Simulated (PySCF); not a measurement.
# C5H4NP3: results and run times by method

C5H4NP3 (SMILES Cc1pcpc(C#N)p1) has 13 atoms, and is taken here as neutral and with spin multiplicity 1. An NMR calculation at the PBE0/3-21G level (101 basis functions) took 24 s in PySCF, on 1 thread of an Arm Neoverse V2. Every run below took under five minutes.

Neighbour distances: C–P 1.73 to 1.75 Å, C–N 1.15 Å, C–C 1.41 to 1.51 Å, C–H 1.09 Å. NMR calculations, run with PySCF 2.14.0 (with in-house routines). Settings: density fitting. Hardware for each run: 1 thread of an Arm Neoverse V2.

| Method | Basis | Mean C shielding (ppm) | Mean H shielding (ppm) | HOMO–LUMO gap (eV) | Wall time | Notes |
| --- | --- | --- | --- | --- | --- | --- |
| LC-ωPBE | ANO-RCC-VDZP (158 functions) | 48.5 | 26.29 | 8.46 | 64 s | continuum solvent, water |
| PBE0 | 3-21G (101 functions) | 78.9 | 27.11 | 4.67 | 24 s | continuum solvent, dichloromethane; also field gradients and a triplet excitation |

No ratio is drawn from the two times, since the runs differ in settings.

Each time is the wall time of a single run on a shared host, where other jobs can slow it. The results hold for the settings shown, and need not be converged.
